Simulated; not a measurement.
# How long does PBE0 take for Cu2N2H4?

Cu2N2H4 has 8 atoms, and is taken here with a charge of −1 and with spin multiplicity 2. A run at the PBE0-D4/def2-TZVPD level (206 basis functions) took 11 s, on 4 threads of an Arm Neoverse V2, building on an earlier run.

Neighbour distances: Cu–Cu 2.22 Å, Cu–N 1.97 Å, N–H 1.02 Å. Single points, run with an electronic-structure code. Settings: def2-TZVPD (206 functions); unrestricted; no search from other starts; started from an earlier run. Each one ran with 4 threads of an Arm Neoverse V2.
- PBE-D4: 5.5 s; energy −3392.45591 hartree
- r²SCAN-D4: 14 s; energy −3392.97766 hartree
- PBE0-D4: 11 s; energy −3392.43394 hartree

No ratio to PBE-D4 is drawn for r²SCAN-D4 or PBE0-D4, because of a start from an earlier run. The highest filled level lies above zero in at least one run, where the extra charge is then held only by the finite basis.

The PBE0-D4 run was launched with `dft run in.yaml --threads 4 --pin off --events-out ev --progress --plain --max-ram 3916MiB`.

Each time is the wall time of a single run on a shared host, where other jobs can slow it. The times of the program are those of a development build of December 2026. The results hold for the settings shown, and need not be converged.
